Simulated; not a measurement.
# Timings for CHCl2FSi: r²SCAN and PBE0

CHCl2FSi (SMILES F[Si](Cl)=CCl) has 6 atoms, and is taken here as neutral and with spin multiplicity 3, which need not be its ground state. A run at the PBE0/def2-TZVPD level (221 basis functions) finished in 23 s, on 1 thread of an Intel Xeon 6975P-C (Granite Rapids).

Neighbour distances include: Si–Cl 2.03 Å, C–Cl 1.73 Å, Si–F 1.61 Å, Si–C 1.70 Å. Single point, computed with an electronic-structure code. Settings: def2-TZVPD (221 functions); unrestricted. PBE0 took 23 s on 1 thread of an Intel Xeon 6975P-C (Granite Rapids). Result: energy −1347.91923 hartree.

Another geometry was used too. Neighbour distances include: Si–Cl 1.98 Å, C–Cl 1.75 Å, Si–F 1.60 Å, Si–C 1.76 Å. Single point, computed with an electronic-structure code. Settings: def2-SVP (87 functions); unrestricted; no search from other starts. r²SCAN-D4 took 2.2 s on 1 thread of an Intel Xeon 6975P-C (Granite Rapids). Result: energy −1347.75532 hartree.

The PBE0/def2-TZVPD run was launched with `dft run input.yaml --threads 1 --pin off --max-ram 2610MiB --events-out events.jsonl --progress --plain --runs-dir runs`.

Each time is the wall time of a single run on a shared host, where other jobs can slow it. The times of the program are those of a development build of December 2026. Unless noted, its times include a search for a lower state from other starts. Results belong to these settings; their convergence is not shown here.
